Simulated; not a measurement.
What PBEsol and HSE06 cost for Ba8Hf8TeO23

The system is a supercell of composition Ba8Hf8TeO23. A relaxation of the atoms at the HSE06 level (40 atoms, 1×1×1 shifted k mesh) finished in 39 s, on one NVIDIA GB300 GPU and 8 threads of an Arm Neoverse V2. Every run below took under five minutes.

Starting cell: 40 atoms, edges of 8.315 Å, angles of 90°, 14.37 Å³ per atom. Relaxation of the atoms, computed with an electronic-structure code. Further output: populations and analysis of states. Settings: plane waves to 420 eV with PAW; a 1×1×1 shifted k mesh; no spin polarisation; symmetry off. HSE06 took 39 s on one NVIDIA GB300 GPU and 8 threads of an Arm Neoverse V2. Result: gap 4.30 eV.

Starting cell: 40 atoms, edges of 8.315 Å, angles of 90°, 14.37 Å³ per atom. Its atoms' positions may differ from those above. Relaxation of the atoms, run with an electronic-structure code. Further output: populations. Settings: plane waves to 420 eV with PAW; a 1×1×1 shifted k mesh; no spin polarisation; symmetry off. PBEsol took 91 s on 7 threads of an Arm Neoverse V2. Result: gap 2.99 eV.

The HSE06 run was launched with:
    dft run in.yaml --threads 8 --pin off --max-ram 118750MiB --runs-dir r --events-out ev --progress --plain --backend cuda --devices 0,

Each time is the wall time of a single run on a host shared with other jobs, which makes it rough. Other jobs may have used the GPU too. The times of the program are those of a development build of December 2026. Gaps lie between the cell's highest filled and lowest empty level on the k mesh. The 1×1×1 mesh is coarse, and a denser one would cost more. The results hold for the settings shown, and need not be converged.
